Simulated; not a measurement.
The cost of calculations on CH7Al2B

CH7Al2B (SMILES C[BH][AlH][AlH2]) has 11 atoms, and is taken here as neutral and with spin multiplicity 3, which need not be its ground state. A run at the B97/def2-SVP level (99 basis functions) needed 23 s, on 2 threads of an Intel Xeon Platinum 8175M (Skylake). Every run below took under a minute.

Neighbour distances include: Al–Al 2.59 Å, Al–B 2.12 Å, B–C 1.56 Å, Al–H 1.60 Å. Single point, computed with an electronic-structure code. Settings: def2-SVP (99 functions); unrestricted. LDA took 3.7 s on 2 threads of an Intel Xeon Platinum 8175M (Skylake). Result: energy −548.83634 hartree.

Another geometry was used too. Neighbour distances include: Al–Al 2.54 Å, Al–B 2.14 Å, B–C 1.61 Å, Al–H 1.57 to 1.66 Å. The geometry need not be a minimum. Single point with forces, run with an electronic-structure code. Settings: def2-SVP (99 functions); unrestricted. B97 took 23 s on 2 threads of an Intel Xeon Platinum 8175M (Skylake). Result: energy −551.52769 hartree, dipole 0.71 D.

The B97 run was launched with:
    dft run in.yaml --threads 2 --pin off --events-out ev --progress --plain --max-ram 4352MiB

Each time is the wall time of a single run on a host shared with other jobs, which makes it rough. The program was a development build of December 2026, and later builds may differ in speed. Unless noted, its times include a search for a lower state from other starts. The results hold for the settings shown, and need not be converged.
